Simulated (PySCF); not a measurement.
# C7H5F3: results and run times by method

C7H5F3 (SMILES FC(F)(F)c1ccccc1) has 15 atoms, and is taken here as neutral and with spin multiplicity 1. An NMR calculation at the PBE0/pcSseg-2 level (430 basis functions) took 4.0 min in PySCF, on 2 threads of an Intel Xeon at 2.5 GHz. Every run below took under five minutes.

Neighbour distances: C–F 1.34 Å, C–C 1.39 to 1.50 Å, C–H 1.08 Å. NMR calculations, run with PySCF 2.14.0 (with in-house routines). Settings: pcSseg-2 (430 functions); density fitting. Each run used 2 threads of an Intel Xeon at 2.5 GHz.
- KT3: 3.9 min; mean C shielding 55.1 ppm, mean H shielding 24.01 ppm, HOMO–LUMO gap 5.00 eV
- B97-2: 3.4 min; mean C shielding 49.6 ppm, mean H shielding 23.78 ppm, HOMO–LUMO gap 6.58 eV
- PBE0 (also field gradients and fields on a grid): 4.0 min; mean C shielding 47.6 ppm, mean H shielding 23.59 ppm, HOMO–LUMO gap 6.87 eV
- ωB97X-D: 4.4 min; mean C shielding 46.3 ppm, mean H shielding 23.68 ppm, HOMO–LUMO gap 10.38 eV

On like hardware and at like settings, ωB97X-D took about 1.1 times as long as KT3. No ratio to KT3 is drawn for PBE0, since the runs differ in settings.

Each time is the wall time of a single run on a shared host, where other jobs can slow it. Results belong to these settings; their convergence is not shown here.
